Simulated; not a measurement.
What PBE and CCSD(T) cost for C3H8Si2

C3H8Si2 (SMILES C[SiH2]C1=C[SiH2]1) has 13 atoms, and is taken here as neutral and with spin multiplicity 1. A run at the CCSD(T)/def2-TZVPP level (289 basis functions) finished in 3.3 min, on 4 threads of an Arm Neoverse V1. Every run below took under five minutes.

Neighbour distances: Si–C 1.80 to 1.87 Å, C–C 1.34 Å, Si–H 1.48 to 1.49 Å, C–H 1.08 to 1.09 Å. Single points, computed with an electronic-structure code. Hardware for each run: 4 threads of an Arm Neoverse V1.

Method     Basis                       Energy (hartree)  Correlation energy (hartree)  HOMO–LUMO gap (eV)  Dipole (D)  Wall time  Notes
PBE-D4     def2-TZVPP (289 functions)  −697.66121        –                             4.23                1.11        3.3 s      also forces
r²SCAN-D4  def2-TZVPP (289 functions)  −697.99654        –                             4.62                1.09        6.0 s      also forces
B3LYP-D4   def2-TZVPP (289 functions)  −698.18847        –                             5.96                0.94        6.5 s      also forces
PBE0-D4    def2-TZVPP (289 functions)  −697.73639        –                             6.35                –           3.9 s
ωB97X-V    def2-TZVPP (289 functions)  −697.99608        –                             10.87               –           10 s
B2PLYP     def2-TZVPP (289 functions)  −697.76560        –                             –                   –           7.5 s      13 frozen orbitals
MP2        def2-QZVPP (551 functions)  −696.94163        −0.78252                      –                   –           31 s       13 frozen orbitals
CCSD(T)    def2-TZVPP (289 functions)  −696.96136        −0.82556                      –                   –           3.3 min    13 frozen orbitals

On like hardware and at like settings, r²SCAN-D4/def2-TZVPP took about 1.8 times as long as PBE-D4/def2-TZVPP, and B3LYP-D4/def2-TZVPP about 2.0 times. No ratio to PBE-D4/def2-TZVPP is drawn for the other higher levels, since the runs differ in settings.

The CCSD(T)/def2-TZVPP run was launched with:
    dft run in.yaml --threads 4 --pin off --events-out ev --progress --plain --max-ram 10444MiB

Times are wall-clock times, each measured once on a shared host, where other jobs can slow it. The program was a development build of December 2026, and later builds may differ in speed. Unless noted, its times include a search for a lower state from other starts. The results hold for the settings shown, and need not be converged.
